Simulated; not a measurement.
Zn16NO14 at 3 levels of theory: results, times and hardware

The system is a supercell of composition Zn16NO14 with a charge of +1 per cell. A run at the HSE06 level (31 atoms, 1×1×1 shifted k mesh) needed 46 s, on 8 threads of an Arm Neoverse V1, building on an earlier run. Every run below took under a minute.

Cell: 31 atoms, edges of 6.560, 6.560 and 10.588 Å, angles of 90°, 90° and 120°, 12.73 Å³ per atom. Single points with forces, run with an electronic-structure code. Settings: a 1×1×1 shifted k mesh; no spin polarisation. Each run used 8 threads of an Arm Neoverse V1.

Method  Basis                         Gap (eV)  Largest force (eV/Å)  Wall time  Notes
PBE     PAW (an earlier set), 550 eV  1.89      0.021                 6.4 s
r²SCAN  PAW (an earlier set), 500 eV  2.07      0.166                 7.7 s
HSE06   PAW (an earlier set), 420 eV  3.14      0.242                 46 s       started from an earlier run; also populations and analysis of states

No ratio to PBE is drawn for r²SCAN or HSE06, since the runs differ in settings. At one k point in this cell, the results of HSE06 may be off.

The HSE06 run was launched with:
    dft run input.yaml --threads 8 --pin off --max-ram 19783MiB --backend cpu --events-out ev --progress --plain --runs-dir out

Each time is the wall time of a single run on a host shared with other jobs, which makes it rough. The times of the program are those of a development build of December 2026. Gaps lie between the cell's highest filled and lowest empty level on the k mesh. The 1×1×1 mesh is coarse, and a denser one would cost more. The results hold for the settings shown, and need not be converged.
